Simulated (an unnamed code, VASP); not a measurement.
# The cost of calculations on Na6Br2Cl4

The system is an interface cell of composition Na6Br2Cl4. A run at the HSE06 level (12 atoms, 4×4×1 k mesh) finished in 21 s in the unnamed code, on 7 threads of an Arm Neoverse V2.

Cell: 12 atoms, edges of 3.960, 3.960 and 17.288 Å, angles of 90°. Single point with forces, populations and analysis of states, computed with the unnamed code. Settings: plane waves to 420 eV with PAW; a 4×4×1 k mesh; no spin polarisation. HSE06 took 21 s on 7 threads of an Arm Neoverse V2. Result: gap 5.93 eV, largest force 0.013 eV/Å.

The cell is the same as above. Single point with forces and stress, run with VASP 6.6.1. Settings: plane waves to 400 eV with PAW (Br, Cl, Na_pv); a 6×6×1 k mesh; no spin polarisation; PBEsol. Result: gap 4.51 eV.

The HSE06 run was launched with `dft run in.yaml --threads 7 --pin off --max-ram 13300MiB --runs-dir r --events-out ev --progress --plain`.

Each time is the wall time of a single run on a host shared with other jobs, which makes it rough. The times of the unnamed code are those of a development build of December 2026. Gaps lie between the cell's highest filled and lowest empty level on the k mesh. The results hold for the settings shown, and need not be converged.
